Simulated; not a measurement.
# Timings for AlSiNH4F: HF and r²SCAN

AlSiNH4F (SMILES N[SiH][AlH][F]) has 8 atoms, and is taken here as neutral and with spin multiplicity 2. A run at the r²SCAN-D4/def2-SVP level (84 basis functions) took 3.9 s, on 2 threads of an AMD EPYC 7R43 (Zen 3). Every run below took under ten seconds.

Neighbour distances include: Al–Si 2.40 Å, Al–F 1.66 Å, Si–N 1.74 Å, Si–H 1.49 Å. Single points, computed with an electronic-structure code. Settings: unrestricted. Hardware for each run: 2 threads of an AMD EPYC 7R43 (Zen 3).

| Method | Basis | Energy (hartree) | Wall time | Notes |
| --- | --- | --- | --- | --- |
| r²SCAN-D4 | def2-SVP (84 functions) | −688.54974 | 3.9 s | no search from other starts |
| HF | STO-3G (32 functions) | −678.71822 | 0.39 s |  |

No cost ratio is given, since the runs differ in settings.

The r²SCAN-D4/def2-SVP run was launched with `dft run input.yaml --threads 2 --pin off --max-ram 4350MiB --events-out events.jsonl --progress --plain --runs-dir runs`.

Times are wall-clock times, each measured once on a host shared with other jobs, which makes it rough. The program was a development build of December 2026, and later builds may differ in speed. Unless noted, its times include a search for a lower state from other starts. Results belong to these settings; their convergence is not shown here.
